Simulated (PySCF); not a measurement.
# C5H5Tb: results and run times by method

C5H5Tb has 11 atoms, and is taken here with a charge of +3 and with spin multiplicity 1. A run at the M06-L level (125 basis functions) took 13 s in PySCF, on 2 threads of an Intel Xeon 6975P-C (Granite Rapids), building on an earlier run. Every run below took under a minute.

Neighbour distances: Tb–C 2.47 Å, C–C 1.43 Å, C–H 1.10 Å. Single points with forces, computed with PySCF 2.14.0. Settings: Tb lcecp-2-SVP with ECP53, C def2-SVP, H def2-SVP (125 functions); density fitting; 7 f electrons in the core, outside the multiplicity; started from an earlier run. Each one ran with 2 threads of an Intel Xeon 6975P-C (Granite Rapids).

| Method | Energy (hartree) | HOMO–LUMO gap (eV) | Wall time |
| --- | --- | --- | --- |
| BLYP | −235.26817 | 1.79 | 9.7 s |
| M06-L | −235.37517 | 2.45 | 13 s |

No cost ratio is given, because of a start from an earlier run.

The M06-L run was launched with `OMP_NUM_THREADS=2 python run.py`.

Each time is the wall time of a single run on a shared host, where other jobs can slow it. The results hold for the settings shown, and need not be converged.
